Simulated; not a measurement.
# What r²SCAN and CCSD(T) cost for C3H4BrNOSi

C3H4BrNOSi (SMILES [SiH3]c1cnc(Br)o1) has 11 atoms, and is taken here as neutral and with spin multiplicity 1. A run at the CCSD(T)/def2-SVP level (140 basis functions) needed 16 s, on 2 threads of an Intel Xeon 6975P-C (Granite Rapids). Every run below took under a minute.

Neighbour distances include: C–Br 1.86 Å, Si–C 1.87 Å, C–O 1.36 to 1.39 Å, C–N 1.30 to 1.38 Å. Single points, run with an electronic-structure code. Each run used 2 threads of an Intel Xeon 6975P-C (Granite Rapids).
- MP2 (def2-TZVPP, 301 functions; 19 frozen orbitals): 11 s; energy −3107.95618 hartree, correlation energy −1.29649 hartree
- CCSD(T) (def2-SVP, 140 functions; 19 frozen orbitals): 16 s; energy −3107.09001 hartree, correlation energy −1.13379 hartree

No ratio is drawn from the two times, since the runs differ in settings.

Another geometry was used too. Neighbour distances include: C–Br 1.85 Å, Si–C 1.88 Å, C–O 1.33 to 1.37 Å, C–N 1.29 to 1.36 Å. Single point, computed with an electronic-structure code. Settings: def2-SVP (140 functions); no search from other starts. r²SCAN-D4 took 1.7 s on 2 threads of an Intel Xeon 6975P-C (Granite Rapids). Result: energy −3109.56699 hartree, HOMO–LUMO gap 4.82 eV.

The CCSD(T)/def2-SVP run was launched with `dft run input.yaml --threads 2 --pin off --max-ram 5220MiB --events-out events.jsonl --progress --plain --runs-dir runs`.

Each time is the wall time of a single run on a shared host, where other jobs can slow it. The program was a development build of December 2026, and later builds may differ in speed. Unless noted, its times include a search for a lower state from other starts. The results hold for the settings shown, and need not be converged.
